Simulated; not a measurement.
# The cost of calculations on InSi2H9O

InSi2H9O has 13 atoms, and is taken here with a charge of −1 and with spin multiplicity 2. A run at the PBE0-DH/def2-TZVP level (209 basis functions) finished in 95 s, on 4 threads of an Intel Xeon at 2.5 GHz. Every run below took under five minutes.

Neighbour distances: In–O 2.49 Å, Si–O 1.67 Å, In–H 1.73 Å, Si–H 1.48 Å. Single points, run with an electronic-structure code. Settings: unrestricted; core potential. Each run used 4 threads of an Intel Xeon at 2.5 GHz.
- r²SCAN50-D3(BJ) (def2-TZVPD, 263 functions): 75 s; energy −849.71775 hartree
- PBE0-DH (def2-TZVP, 209 functions; 15 frozen orbitals): 95 s; energy −849.37898 hartree

No cost ratio is given, since the runs differ in settings.

The PBE0-DH/def2-TZVP run was launched with `dft run in.yaml --threads 4 --pin off --events-out ev --progress --plain --max-ram 10444MiB`.

Each time is the wall time of a single run on a host shared with other jobs, which makes it rough. The program was a development build of December 2026, and later builds may differ in speed. Unless noted, its times include a search for a lower state from other starts. The results hold for the settings shown, and need not be converged.
